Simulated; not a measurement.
# LiBNS2: results and run times by method

LiBNS2 (SMILES [S][B][N]1[Li][S]1) has 5 atoms, and is taken here as neutral and with spin multiplicity 2. A run at the MP2/def2-TZVPP level (165 basis functions) needed 17 s, on 1 thread of an Arm Neoverse V1. Every run below took under a minute.

Neighbour distances include: N–S 1.70 Å, B–S 1.64 Å, Li–S 2.24 Å, B–N 1.37 Å. Single points, run with an electronic-structure code. Settings: unrestricted. Hardware for each run: 1 thread of an Arm Neoverse V1.

| Method | Basis | Energy (hartree) | Correlation energy (hartree) | Dipole (D) | Wall time | Notes |
| --- | --- | --- | --- | --- | --- | --- |
| PBE0 | def2-TZVPD (183 functions) | −883.24119 | – | 7.50 | 17 s | also forces |
| MP2 | def2-TZVPP (165 functions) | −882.42506 | −0.64752 | – | 17 s | 12 frozen orbitals |
| CCSD(T) | def2-SVP (73 functions) | −881.93519 | −0.53002 | – | 12 s | 12 frozen orbitals |

No ratio to PBE0/def2-TZVPD is drawn for MP2/def2-TZVPP or CCSD(T)/def2-SVP, since the runs differ in settings.

Another geometry was used too. Neighbour distances include: N–S 1.68 Å, B–S 1.64 Å, Li–S 2.24 Å, B–N 1.33 Å. Single point, computed with an electronic-structure code. Settings: def2-SVP (73 functions); unrestricted; no search from other starts. r²SCAN-D4 took 4.2 s on 1 thread of an Arm Neoverse V1. Result: energy −883.16670 hartree.

The MP2/def2-TZVPP run was launched with `dft run input.yaml --threads 1 --pin off --max-ram 2610MiB --events-out events.jsonl --progress --plain --runs-dir runs`.

Times are wall-clock times, each measured once on a host shared with other jobs, which makes it rough. The times of the program are those of a development build of December 2026. Unless noted, its times include a search for a lower state from other starts. The results hold for the settings shown, and need not be converged.
